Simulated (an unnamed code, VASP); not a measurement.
PtSnI6: results and run times by method

The system is a crystal of composition PtSnI6. A relaxation of cell and atoms at the r²SCAN+rVV10 level (8 atoms, 4×4×4 k mesh) took 49 s in the unnamed code, on 4 threads of an Arm Neoverse V1.

Starting cell: 8 atoms, space group Fm-3m, edges of 8.052 Å, angles of 60°, 46.14 Å³ per atom. Relaxation of cell and atoms, computed with the unnamed code. Settings: plane waves to 500 eV with PAW; a 4×4×4 k mesh; no spin polarisation. r²SCAN+rVV10 took 49 s on 4 threads of an Arm Neoverse V1. Result: relaxed volume 46.69 Å³/atom, gap 0.11 eV.

The cell is the same as at the start above. Single point with forces, stress and fields on a grid, run with VASP 6.6.1. Settings: plane waves to 500 eV with PAW (I, Pt, Sn_d); a 4×4×4 k mesh; no spin polarisation; PBEsol with 1 MPI rank on an Intel Xeon. Result: gap 0.03 eV, pressure 0.0 GPa, largest force 0.009 eV/Å.

The r²SCAN+rVV10 run was launched with:
    dft run input.yaml --threads 4 --pin off --max-ram 4608MiB --backend cpu --events-out ev --progress --plain --runs-dir out

Each time is the wall time of a single run on a shared host, where other jobs can slow it. The unnamed code was a development build of December 2026, and later builds may differ in speed. Gaps are read on the k mesh, which can miss the band edges. The results hold for the settings shown, and need not be converged.
